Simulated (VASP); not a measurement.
# PoI2 at 3 levels of theory: results, times and hardware

The system is a crystal of composition PoI2. A run at the HSE06 level (3 atoms, 6×6×6 k mesh) needed 45 min in VASP, with 4 MPI ranks on an Intel Xeon Platinum 8488C (Sapphire Rapids).

Cell: 3 atoms, space group Fm-3m, edges of 5.646 Å, angles of 60°, 42.42 Å³ per atom. Single points, run with VASP 6.6.1. Settings: no spin polarisation.

| Method | Basis | k mesh | Gap (eV) | Pressure (GPa) | Wall time | Hardware | Notes |
| --- | --- | --- | --- | --- | --- | --- | --- |
| PBE | PAW (I, Po_d), 500 eV | 8×8×8 | none | 0.0 | 42 s | 1 MPI rank, Intel Xeon Platinum 8559C (Emerald Rapids) |  |
| r²SCAN | PAW (I, Po_d), 550 eV | 8×8×8 | none | −0.3 | 4.1 min | 1 MPI rank, Intel Xeon Platinum 8488C (Sapphire Rapids) |  |
| HSE06 | PAW (I, Po_d), 450 eV | 6×6×6 | none | −1.3 | 45 min | 4 MPI ranks, Intel Xeon Platinum 8488C (Sapphire Rapids) | also fields on a grid |

No ratio to PBE is drawn for r²SCAN or HSE06, since the runs differ in hardware and settings. The times of r²SCAN and HSE06 include a first step with PBE, which took 52 s and 9.8 s.

Each step of the HSE06 run was launched with `mpirun -np 4 vasp_std > vasp.out`.

Each time is the wall time of a single run on a shared host, where other jobs can slow it. Results belong to these settings; their convergence is not shown here.
